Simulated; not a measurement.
# CH4FSi2 at 6 levels of theory: results, times and hardware

CH4FSi2 has 8 atoms, and is taken here with a charge of +1 and with spin multiplicity 1. A run at the CCSD(T)/def2-TZVPP level (202 basis functions) finished in 65 s, on 2 threads of an Arm Neoverse V1. Every run below took under five minutes.

Neighbour distances: Si–Si 2.51 Å, Si–C 1.71 to 1.85 Å, C–F 1.30 Å, Si–H 1.47 to 1.73 Å. Single points, run with an electronic-structure code. Settings: def2-TZVPP (202 functions). Hardware for each run: 2 threads of an Arm Neoverse V1.
- PBE-D4: 2.4 s; energy −718.58199 hartree
- r²SCAN-D4: 5.5 s; energy −718.90038 hartree
- B3LYP-D4: 3.2 s; energy −719.06725 hartree
- PBE0-D4: 3.6 s; energy −718.63349 hartree, HOMO–LUMO gap 4.85 eV
- ωB97M-V: 11 s; energy −718.92849 hartree
- CCSD(T) (12 frozen orbitals): 65 s; energy −717.88264 hartree, correlation energy −0.69316 hartree

On like hardware and at like settings, r²SCAN-D4 took about 2.3 times as long as PBE-D4, ωB97M-V about 4.7 times and CCSD(T) about 27 times.

The CCSD(T) run was launched with `dft run in.yaml --threads 2 --pin off --events-out ev --progress --plain --max-ram 4352MiB`.

Times are wall-clock times, each measured once on a shared host, where other jobs can slow it. The program was a development build of December 2026, and later builds may differ in speed. Unless noted, its times include a search for a lower state from other starts. Results belong to these settings; their convergence is not shown here.
